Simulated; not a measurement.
# Timings for LiGeNHOCl: HF and r²SCAN

LiGeNHOCl has 6 atoms, and is taken here as neutral and with spin multiplicity 1. A run at the r²SCAN-D4/def2-SVP level (92 basis functions) finished in 3.9 s, on 1 thread of an Arm Neoverse V1. Every run below took under ten seconds.

Neighbour distances include: Ge–Cl 2.23 Å, Ge–N 1.77 Å, Li–Cl 2.26 Å, N–O 1.39 Å. Single points, computed with an electronic-structure code. Hardware for each run: 1 thread of an Arm Neoverse V1.
- r²SCAN-D4 (def2-SVP, 92 functions; no search from other starts): 3.9 s; energy −2674.75100 hartree
- HF (STO-3G, 43 functions): 0.41 s; energy −2641.92644 hartree

No ratio is drawn from the two times, since the runs differ in settings.

The r²SCAN-D4/def2-SVP run was launched with `dft run input.yaml --threads 1 --pin off --max-ram 2610MiB --events-out events.jsonl --progress --plain --runs-dir runs`.

Each time is the wall time of a single run on a host shared with other jobs, which makes it rough. The times of the program are those of a development build of December 2026. Unless noted, its times include a search for a lower state from other starts. The results hold for the settings shown, and need not be converged.
